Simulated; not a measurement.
# Timings for WPt3Sb4: PBEsol and r²SCAN

The system is a crystal of composition WPt3Sb4. A relaxation of cell and atoms at the r²SCAN+rVV10 level (8 atoms, 8×8×8 k mesh) finished in 5.6 min, on 4 threads of an Arm Neoverse V1. Every run below took under ten minutes.

Starting cell: 8 atoms, space group R3m, edges of 17.541 Å, angles of 11.1°, 21.88 Å³ per atom. Relaxation of cell and atoms, computed with an electronic-structure code. Settings: plane waves to 500 eV with PAW; an 8×8×8 k mesh; no spin polarisation. r²SCAN+rVV10 took 5.6 min on 4 threads of an Arm Neoverse V1. Result: relaxed volume 22.27 Å³/atom, no gap.

Starting cell: 8 atoms, space group R3m, edges of 13.681 Å, angles of 17.3°, 24.81 Å³ per atom. Relaxation of cell and atoms, run with an electronic-structure code. Settings: plane waves to 420 eV with PAW; a 6×6×6 k mesh; no spin polarisation. PBEsol took 4.6 min on 4 threads of an Arm Neoverse V1. Result: relaxed volume 21.88 Å³/atom, no gap.

The r²SCAN+rVV10 run was launched with `dft run input.yaml --threads 4 --pin off --max-ram 4608MiB --backend cpu --events-out ev --progress --plain --runs-dir out`.

Times are wall-clock times, each measured once on a shared host, where other jobs can slow it. The program was a development build of December 2026, and later builds may differ in speed. Results belong to these settings; their convergence is not shown here.
